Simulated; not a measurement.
# BPH3SOCl: results and run times by method

BPH3SOCl (SMILES OB(Cl)SP) has 8 atoms, and is taken here as neutral and with spin multiplicity 1. A run at the CCSD(T)/def2-TZVPP level (230 basis functions) finished in 84 s, on 4 threads of an Arm Neoverse V2. Every run below took under five minutes.

Neighbour distances include: P–S 2.12 Å, B–Cl 1.75 Å, B–S 1.82 Å, B–O 1.35 Å. Single points, run with an electronic-structure code. Each run used 4 threads of an Arm Neoverse V2.

| Method | Basis | Energy (hartree) | Correlation energy (hartree) | HOMO–LUMO gap (eV) | Dipole (D) | Wall time | Notes |
| --- | --- | --- | --- | --- | --- | --- | --- |
| LDA | def2-TZVPP (230 functions) | −1296.89775 | – | 4.79 | – | 1.1 s |  |
| BLYP-D4 | def2-TZVPP (230 functions) | −1301.81924 | – | 4.88 | – | 1.7 s |  |
| B97M-V | def2-TZVPP (230 functions) | −1301.51831 | – | 5.52 | – | 8.5 s |  |
| r²SCAN-D4 | def2-TZVPP (230 functions) | −1301.70241 | – | 5.41 | 2.08 | 4.1 s | also forces |
| HSE06-D4 | def2-TZVPP (230 functions) | −1301.28199 | – | 6.19 | – | 3.1 s |  |
| PBE0-D4 | def2-TZVPP (230 functions) | −1301.30933 | – | 6.96 | – | 2.8 s |  |
| r²SCANh-D4 | def2-TZVPP (230 functions) | −1301.69189 | – | 6.15 | – | 4.8 s |  |
| B2PLYP | def2-TZVPP (230 functions) | −1301.38036 | – | – | – | 4.1 s | 17 frozen orbitals |
| MP2 | def2-QZVPP (414 functions) | −1300.23887 | −0.92686 | – | – | 14 s | 17 frozen orbitals |
| RPA@PBE | def2-TZVPP (230 functions) | −1300.61253 | −1.40350 | – | – | 3.9 s | 17 frozen orbitals |
| CCSD(T) | def2-TZVPP (230 functions) | −1300.21820 | −0.94434 | – | – | 84 s | 17 frozen orbitals |

At the same numerical settings on the same kind of machine, B2PLYP/def2-TZVPP took about 3.9 times as long as LDA/def2-TZVPP, RPA@PBE/def2-TZVPP about 3.7 times and CCSD(T)/def2-TZVPP about 80 times. No ratio to LDA/def2-TZVPP is drawn for r²SCAN-D4/def2-TZVPP or MP2/def2-QZVPP, since the runs differ in settings.

The CCSD(T)/def2-TZVPP run was launched with `dft run in.yaml --threads 4 --pin off --events-out ev --progress --plain --max-ram 10444MiB`.

Each time is the wall time of a single run on a host shared with other jobs, which makes it rough. The times of the program are those of a development build of December 2026. Unless noted, its times include a search for a lower state from other starts. Results belong to these settings; their convergence is not shown here.
